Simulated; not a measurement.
# Timings for GaAlH: PBE, full CI and more

GaAlH has 3 atoms, and is taken here with a charge of +1 and with spin multiplicity 3, which need not be its ground state. A run at the full CI/cc-pVDZ level (50 basis functions) needed 51 s, on 1 thread of an Arm Neoverse V1. Every run below took under a minute.

Neighbour distances: Ga–Al 2.31 Å, Ga–H 1.56 Å. Single points, computed with an electronic-structure code. Each one ran with 1 thread of an Arm Neoverse V1.

| Method | Basis | Energy (hartree) | Correlation energy (hartree) | Wall time | Notes |
| --- | --- | --- | --- | --- | --- |
| PBE | cc-pVDZ (50 functions) | −2167.06962 | – | 2.2 s | unrestricted |
| B97M-V | cc-pVDZ (50 functions) | −2167.06857 | – | 9.0 s | unrestricted |
| r²SCAN | cc-pVDZ (50 functions) | −2167.45685 | – | 6.0 s | unrestricted |
| HF | cc-pVDZ (50 functions) | −2165.41491 | – | 0.81 s | unrestricted |
| B3LYP | cc-pVDZ (50 functions) | −2167.56826 | – | 3.0 s | unrestricted |
| PBE0 | cc-pVDZ (50 functions) | −2167.13284 | – | 2.9 s | unrestricted |
| ωB97M-V | cc-pVDZ (50 functions) | −2167.37528 | – | 12 s | unrestricted |
| B2PLYP | cc-pVDZ (50 functions) | −2166.96138 | – | 2.2 s | 19 frozen orbitals; unrestricted |
| MP2 | 6-31G (44 functions) | −2165.35319 | −0.26164 | 0.63 s | no frozen orbitals; unrestricted; density fitting |
| RPA@PBE | cc-pVDZ (50 functions) | −2165.56169 | −0.17587 | 2.8 s | 19 frozen orbitals; unrestricted |
| CCSD(T) | cc-pVDZ (50 functions) | −2165.50675 | −0.09184 | 3.0 s | 19 frozen orbitals; unrestricted |
| CCSD(T) | cc-pVTZ (91 functions) | −2165.59924 | −0.10619 | 18 s | 19 frozen orbitals; unrestricted; also forces |
| CCSDT | cc-pVDZ (50 functions) | −2165.50772 | −0.09525 | 5.0 s | 19 frozen orbitals; restricted open-shell; no search from other starts |
| CCSDT(Q) | cc-pVDZ (50 functions) | −2165.50796 | −0.09304 | 7.5 s | 19 frozen orbitals; unrestricted |
| full CI | cc-pVDZ (50 functions) | −2165.50788 | – | 51 s | 19 frozen orbitals; restricted open-shell |

No ratio to PBE/cc-pVDZ is drawn for the higher levels, because of different settings or searches for a lower state. CCSDT(Q)/cc-pVDZ lies 1.21 millihartree below CCSD(T)/cc-pVDZ.

The full CI/cc-pVDZ run was launched with `dft run in.yaml --threads 1 --pin off --events-out ev --progress --plain --max-ram 2393MiB`.

Times are wall-clock times, each measured once on a host shared with other jobs, which makes it rough. The times of the program are those of a development build of December 2026. Unless noted, its times include a search for a lower state from other starts. Results belong to these settings; their convergence is not shown here.
